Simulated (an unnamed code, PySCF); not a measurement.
CH5BF2Si: results and run times by method

CH5BF2Si (SMILES C[SiH2]B(F)F) has 10 atoms, and is taken here as neutral and with spin multiplicity 1. A run at the CCSD(T)/def2-TZVPP level (236 basis functions) took 85 s in the unnamed code, on 4 threads of an Arm Neoverse V2.

Neighbour distances include: Si–C 1.87 Å, B–Si 2.04 Å, B–F 1.32 Å, Si–H 1.49 Å. Single points, computed with the unnamed code. Each run used 4 threads of an Arm Neoverse V2.

Method     Basis                       Energy (hartree)  Correlation energy (hartree)  HOMO–LUMO gap (eV)  Dipole (D)  Wall time  Notes
PBE-D4     def2-TZVPP (236 functions)  −554.94950        –                             5.45                1.50        1.7 s      also forces
r²SCAN-D4  def2-TZVPP (236 functions)  −555.23760        –                             6.03                1.55        3.2 s      also forces
PBE0-D4    def2-TZVPP (236 functions)  −554.99278        –                             7.77                –           1.9 s
ωB97M-V    def2-TZVPP (236 functions)  −555.27810        –                             11.97               1.58        7.5 s      also forces
ωB97X-V    def2-TZVPP (236 functions)  −555.25775        –                             12.41               –           5.5 s
B2PLYP     def2-TZVPP (236 functions)  −555.09810        –                             –                   –           3.2 s      9 frozen orbitals
MP2        def2-QZVPP (448 functions)  −554.51394        −0.96646                      –                   –           12 s       9 frozen orbitals
CCSD(T)    def2-TZVPP (236 functions)  −554.48632        −0.95971                      –                   –           85 s       9 frozen orbitals

On like hardware and at like settings, r²SCAN-D4/def2-TZVPP took about 1.9 times as long as PBE-D4/def2-TZVPP, and ωB97M-V/def2-TZVPP about 4.4 times. No ratio to PBE-D4/def2-TZVPP is drawn for the other higher levels, since the runs differ in settings.

Another geometry was used too. Neighbour distances include: Si–C 1.91 Å, B–Si 1.99 Å, B–F 1.32 Å, Si–H 1.47 Å. NMR calculations with field gradients, computed with PySCF 2.14.0 (with in-house routines). Settings: pcSseg-1 (117 functions); density fitting. Hardware for each run: 1 thread of an Arm Neoverse V2.

Method  Mean C shielding (ppm)  Mean H shielding (ppm)  HOMO–LUMO gap (eV)
LDA     196.9                   29.56                   5.49
WP04    183.1                   30.55                   7.19

With matching settings and hardware, WP04 took about as long as LDA.

The CCSD(T)/def2-TZVPP run was launched with:
    dft run in.yaml --threads 4 --pin off --events-out ev --progress --plain --max-ram 10444MiB

Each time is the wall time of a single run on a host shared with other jobs, which makes it rough. The times of the unnamed code are those of a development build of December 2026. Unless noted, its times include a search for a lower state from other starts. The results hold for the settings shown, and need not be converged.
